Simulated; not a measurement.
# What PBE and CCSD(T) cost for C3H3B

C3H3B has 7 atoms, and is taken here as neutral and with spin multiplicity 1. A run at the CCSD(T)/def2-TZVPP level (166 basis functions) finished in 20 s, on 2 threads of an Arm Neoverse V2.

Neighbour distances: C–C 1.21 Å, B–C 1.38 to 1.46 Å, C–H 1.07 to 1.09 Å. Single points, computed with an electronic-structure code. Settings: def2-TZVPP (166 functions). Each one ran with 2 threads of an Arm Neoverse V2.
- PBE-D4: 1.1 s; energy −140.71297 hartree
- r²SCAN-D4: 2.0 s; energy −140.81715 hartree
- B3LYP-D4: 1.5 s; energy −140.92619 hartree
- PBE0-D4: 1.4 s; energy −140.72274 hartree, HOMO–LUMO gap 4.36 eV
- ωB97M-V: 4.7 s; energy −140.84451 hartree
- CCSD(T) (4 frozen orbitals): 20 s; energy −140.57435 hartree, correlation energy −0.60059 hartree

On like hardware and at like settings, r²SCAN-D4 took about 1.7 times as long as PBE-D4, ωB97M-V about 4.1 times and CCSD(T) about 17 times.

The CCSD(T) run was launched with `dft run in.yaml --threads 2 --pin off --events-out ev --progress --plain --max-ram 4352MiB`.

Each time is the wall time of a single run on a host shared with other jobs, which makes it rough. The times of the program are those of a development build of December 2026. Unless noted, its times include a search for a lower state from other starts. Results belong to these settings; their convergence is not shown here.
